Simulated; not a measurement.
How long does B2GP-PLYP take for CH5GeO?

CH5GeO (SMILES [CH2][GeH2][OH]) has 8 atoms, and is taken here as neutral and with spin multiplicity 4, which need not be its ground state. A run at the B2GP-PLYP/pcseg-2 level (173 basis functions) took 16 s, on 4 threads of an Arm Neoverse V1.

Neighbour distances include: Ge–O 1.71 Å, Ge–C 1.83 Å, Ge–H 1.48 Å, O–H 0.92 Å. The geometry need not be a minimum. Single point with forces, run with an electronic-structure code. Settings: def2-TZVPP (180 functions); unrestricted. BHLYP-D4 took 19 s on 4 threads of an Arm Neoverse V1. Result: energy −2192.99949 hartree, dipole 1.75 D.

Another geometry was used too. Neighbour distances include: Ge–O 1.77 Å, Ge–C 1.94 Å, Ge–H 1.50 to 1.53 Å, O–H 0.97 Å. The geometry need not be a minimum. Single point with forces, run with an electronic-structure code. Settings: pcseg-2 (173 functions); unrestricted; no search from other starts. B2GP-PLYP (11 frozen orbitals) took 16 s on 4 threads of an Arm Neoverse V1. Result: energy −2192.47257 hartree.

The B2GP-PLYP/pcseg-2 run was launched with:
    dft run in.yaml --threads 4 --pin off --events-out ev --progress --plain --max-ram 10444MiB

Each time is the wall time of a single run on a host shared with other jobs, which makes it rough. The program was a development build of December 2026, and later builds may differ in speed. Unless noted, its times include a search for a lower state from other starts. Results belong to these settings; their convergence is not shown here.
